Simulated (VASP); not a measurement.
# The cost of calculations on YbC2

The system is a crystal of composition YbC2. A run at the r²SCAN level (3 atoms, 4×4×4 k mesh) needed 3.6 min in VASP, with 1 MPI rank on an AMD EPYC (Zen 5). Every run below took under ten minutes.

Cell: 3 atoms, space group I4/mmm, edges of 4.196 Å, angles of 125.9°, 125.9° and 80°, 15.60 Å³ per atom. Single points with forces and stress, computed with VASP 6.6.1.
- PBE (plane waves to 520 eV with PAW (C, Yb); 10×10×10 mesh; spin-polarised; also populations and fields on a grid): 9.3 min with 1 MPI rank on an Intel Xeon Platinum 8488C (Sapphire Rapids); no gap, pressure −3.5 GPa, largest force 1.663 eV/Å, net moment 0.06 μB
- PBEsol (plane waves to 520 eV with PAW (C, Yb); 12×12×12 mesh; no spin polarisation): 9.0 min with 1 MPI rank on an Intel Xeon Platinum 8259CL (Cascade Lake); no gap, pressure −6.5 GPa, largest force 1.913 eV/Å
- r²SCAN (plane waves to 800 eV with PAW (C, Yb); 4×4×4 mesh; no spin polarisation): 3.6 min with 1 MPI rank on an AMD EPYC (Zen 5); no gap, pressure −5.7 GPa, largest force 1.170 eV/Å

No ratio to PBE is drawn for r²SCAN, since the runs differ in hardware and settings. The forces show that the atoms are well away from equilibrium. The time of r²SCAN includes a first step with PBE, which took 88 s.

Each step of the r²SCAN run was launched with `mpirun -np 1 vasp_std > vasp.out`.

Times are wall-clock times, each measured once on a host shared with other jobs, which makes it rough. The 4×4×4 mesh is coarse, and a denser one would cost more. Results belong to these settings; their convergence is not shown here.
